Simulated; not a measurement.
The cost of calculations on Zn2H2F2

Zn2H2F2 has 6 atoms, and is taken here as neutral and with spin multiplicity 1. A run at the CCSD(T)/def2-TZVP level (170 basis functions) needed 1.7 min, on 2 threads of an Arm Neoverse V1, building on an earlier run. Every run below took under five minutes.

Neighbour distances: Zn–Zn 2.94 Å, Zn–F 1.93 Å, Zn–H 1.52 Å. Single points, computed with an electronic-structure code. Settings: def2-TZVP (170 functions); no search from other starts; started from an earlier run. Each one ran with 2 threads of an Arm Neoverse V1.

Method     Energy (hartree)  Correlation energy (hartree)  HOMO–LUMO gap (eV)  Wall time  Notes
BLYP-D4    −3760.01784       –                             5.83                3.4 s
revPBE-D4  −3759.54862       –                             5.94                3.2 s
B97M-V     −3759.07787       –                             6.24                13 s
r²SCAN-D4  −3759.75352       –                             6.58                7.0 s
HF         −3755.82739       –                             13.34               3.7 s
B3LYP-D4   −3759.96895       –                             7.55                5.5 s
HSE06-D4   −3759.15404       –                             7.28                5.5 s
ωB97M-V    −3759.61216       –                             11.81               14 s
PBE-QIDH   −3758.59250       –                             –                   8.5 s      20 frozen orbitals
RPA@PBE    −3757.56001       −1.84476                      –                   6.5 s      20 frozen orbitals
CCSD(T)    −3757.15354       −1.32611                      –                   1.7 min    20 frozen orbitals

No ratio to BLYP-D4 is drawn for the higher levels, because of a start from an earlier run.

The CCSD(T) run was launched with:
    dft run in.yaml --threads 2 --pin off --events-out ev --progress --plain --max-ram 4352MiB

Times are wall-clock times, each measured once on a shared host, where other jobs can slow it. The program was a development build of December 2026, and later builds may differ in speed. The results hold for the settings shown, and need not be converged.
